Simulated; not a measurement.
AlSiH4OClF at 2 levels of theory: results, times and hardware

AlSiH4OClF has 9 atoms, and is taken here with a charge of +1 and with spin multiplicity 1. A run at the r²SCAN-D4/def2-SVP level (102 basis functions) needed 6.9 s, on 1 thread of an Intel Xeon at 2.5 GHz (Skylake/Cascade Lake). Every run below took under ten seconds.

Neighbour distances include: Al–Cl 1.99 Å, Si–F 1.64 Å, Al–F 2.21 Å, Si–O 1.70 Å. Single points, computed with an electronic-structure code. Each run used 1 thread of an Intel Xeon at 2.5 GHz (Skylake/Cascade Lake).

Method     Basis                     Energy (hartree)  HOMO–LUMO gap (eV)  Wall time  Notes
r²SCAN-D4  def2-SVP (102 functions)  −1168.90325       6.52                6.9 s      no search from other starts
HF         STO-3G (41 functions)     −1153.45804       –                   1.7 s

No ratio is drawn from the two times, since the runs differ in settings.

The r²SCAN-D4/def2-SVP run was launched with:
    dft run input.yaml --threads 1 --pin off --max-ram 2610MiB --events-out events.jsonl --progress --plain --runs-dir runs

Each time is the wall time of a single run on a shared host, where other jobs can slow it. The program was a development build of December 2026, and later builds may differ in speed. Unless noted, its times include a search for a lower state from other starts. Results belong to these settings; their convergence is not shown here.
